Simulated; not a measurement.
TiSn3O8 at 4 levels of theory: results, times and hardware

The system is a crystal of composition TiSn3O8. A run at the HSE06 level (12 atoms, 4×4×2 k mesh) finished in 55 s, on one NVIDIA H100 GPU and 2 threads of an AMD EPYC 7R13 (Zen 3). Every run below took under five minutes.

Cell: 12 atoms, space group Cm, edges of 5.803, 5.803 and 7.848 Å, angles of 109.7°, 109.7° and 39.6°, 13.11 Å³ per atom. Single points with forces, stress and bands on a path, computed with an electronic-structure code. Settings: no spin polarisation. Hardware for each run: one NVIDIA H100 GPU and 2 threads of an AMD EPYC 7R13 (Zen 3).

Method  Basis        k mesh  Gap (eV)  Pressure (GPa)  Largest force (eV/Å)  Wall time
PBE     PAW, 420 eV  8×8×4   2.53      6.3             0.219                 7.3 s
r²SCAN  PAW, 500 eV  8×8×4   3.12      0.0             0.003                 18 s
HSE06   PAW, 420 eV  4×4×2   4.17      −1.6            0.175                 55 s
PBE0    PAW, 420 eV  4×4×2   4.91      −1.7            0.177                 65 s

No ratio to PBE is drawn for r²SCAN, HSE06 or PBE0, since the runs differ in settings.

Starting cell: 12 atoms, space group Cm, edges of 5.892, 5.892 and 7.930 Å, angles of 109.6°, 109.6° and 39.4°, 13.61 Å³ per atom. Relaxation of cell and atoms, computed with an electronic-structure code. Settings: plane waves to 500 eV with PAW; a 6×6×4 k mesh; no spin polarisation. r²SCAN took 11 s on one NVIDIA H100 GPU and 2 threads of an AMD EPYC 7R13 (Zen 3). Result: relaxed volume 13.11 Å³/atom, gap 3.12 eV.

Each time is the wall time of a single run on a shared host, where other jobs can slow it. Other jobs may have used the GPU too. The program was a development build of December 2026, and later builds may differ in speed. Gaps are read on the k mesh, which can miss the band edges. Results belong to these settings; their convergence is not shown here.
